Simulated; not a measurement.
# How long does CCSD(T) take for CH7AlSSi2?

CH7AlSSi2 (SMILES [AlH2][CH]1[SiH2][SiH]1S) has 12 atoms, and is taken here as neutral and with spin multiplicity 1. A run at the CCSD(T)/def2-TZVPP level (297 basis functions) needed 3.3 min, on 4 threads of an Arm Neoverse V1.

Neighbour distances include: Si–S 2.13 Å, Si–Si 2.23 Å, Si–C 1.89 to 1.90 Å, Al–C 1.93 Å. Single points, computed with an electronic-structure code. Each one ran with 4 threads of an Arm Neoverse V1.

| Method | Basis | Energy (hartree) | Correlation energy (hartree) | HOMO–LUMO gap (eV) | Dipole (D) | Wall time | Notes |
| --- | --- | --- | --- | --- | --- | --- | --- |
| PBE-D4 | def2-TZVPP (297 functions) | −1261.30807 | – | 3.31 | 1.23 | 3.9 s | also forces |
| r²SCAN-D4 | def2-TZVPP (297 functions) | −1261.83838 | – | 3.81 | 1.28 | 8.0 s | also forces |
| PBE0-D4 | def2-TZVPP (297 functions) | −1261.42915 | – | 5.07 | – | 5.5 s |  |
| ωB97M-V | def2-TZVPP (297 functions) | −1261.85390 | – | 8.63 | 1.22 | 19 s | also forces |
| ωB97X-V | def2-TZVPP (297 functions) | −1261.76396 | – | 9.09 | – | 14 s |  |
| B2PLYP | def2-TZVPP (297 functions) | −1261.43507 | – | – | – | 8.5 s | 21 frozen orbitals |
| MP2 | def2-QZVPP (547 functions) | −1260.05634 | −0.72098 | – | – | 33 s | 21 frozen orbitals |
| CCSD(T) | def2-TZVPP (297 functions) | −1260.06901 | −0.77142 | – | – | 3.3 min | 21 frozen orbitals |

On like hardware and at like settings, r²SCAN-D4/def2-TZVPP took about 2.0 times as long as PBE-D4/def2-TZVPP, and ωB97M-V/def2-TZVPP about 4.9 times. No ratio to PBE-D4/def2-TZVPP is drawn for the other higher levels, since the runs differ in settings.

The CCSD(T)/def2-TZVPP run was launched with `dft run in.yaml --threads 4 --pin off --events-out ev --progress --plain --max-ram 10444MiB`.

Each time is the wall time of a single run on a host shared with other jobs, which makes it rough. The program was a development build of December 2026, and later builds may differ in speed. Unless noted, its times include a search for a lower state from other starts. The results hold for the settings shown, and need not be converged.
